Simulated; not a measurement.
What PBE and full CI cost for GaB

GaB has 2 atoms, and is taken here with a charge of +1 and with spin multiplicity 4, which need not be its ground state. A run at the full CI/cc-pVDZ level (41 basis functions) finished in 6.5 s, on 1 thread of an Arm Neoverse V1. Every run below took under a minute.

Neighbour distances: Ga–B 2.03 Å. Single points, run with an electronic-structure code. Hardware for each run: 1 thread of an Arm Neoverse V1.

Method               Basis                   Energy (hartree)  Correlation energy (hartree)  Wall time  Notes
BLYP                 cc-pVDZ (41 functions)  −1949.21905       –                             4.5 s      unrestricted
PBE                  cc-pVDZ (41 functions)  −1948.82026       –                             4.6 s      unrestricted
r²SCAN               cc-pVDZ (41 functions)  −1949.12945       –                             14 s       unrestricted
HF                   cc-pVDZ (41 functions)  −1947.47671       –                             1.1 s      unrestricted
B3LYP                cc-pVDZ (41 functions)  −1949.20458       –                             4.4 s      unrestricted
PBE0                 cc-pVDZ (41 functions)  −1948.86810       –                             3.5 s      unrestricted
ωB97M-V              cc-pVDZ (41 functions)  −1949.03763       –                             14 s       unrestricted
B2PLYP               cc-pVDZ (41 functions)  −1948.71450       –                             4.5 s      15 frozen orbitals; unrestricted
RPA@PBE              cc-pVDZ (41 functions)  −1947.59370       −0.14487                      7.5 s      15 frozen orbitals; unrestricted
FIC-NEVPT4(SD)(3,7)  STO-3G (23 functions)   −1925.03476       –                             3.2 s      frozen core; restricted open-shell; density fitting
CCSD(T)              cc-pVDZ (41 functions)  −1947.57160       −0.09488                      17 s       no frozen orbitals; unrestricted
CCSD(T)              cc-pVTZ (73 functions)  −1947.62931       −0.07875                      14 s       15 frozen orbitals; unrestricted; also forces
CCSDT                6-31G* (50 functions)   −1947.29572       −0.07195                      4.4 s      15 frozen orbitals; restricted open-shell
CCSDT(Q)             cc-pVDZ (41 functions)  −1947.54587       −0.06915                      6.0 s      15 frozen orbitals; unrestricted
full CI              cc-pVDZ (41 functions)  −1947.54536       –                             6.5 s      15 frozen orbitals; restricted open-shell

No ratio to PBE/cc-pVDZ is drawn for the higher levels, because of different settings or searches for a lower state.

The full CI/cc-pVDZ run was launched with:
    dft run in.yaml --threads 1 --pin off --events-out ev --progress --plain --max-ram 2393MiB

Each time is the wall time of a single run on a host shared with other jobs, which makes it rough. The program was a development build of December 2026, and later builds may differ in speed. Unless noted, its times include a search for a lower state from other starts. The results hold for the settings shown, and need not be converged.
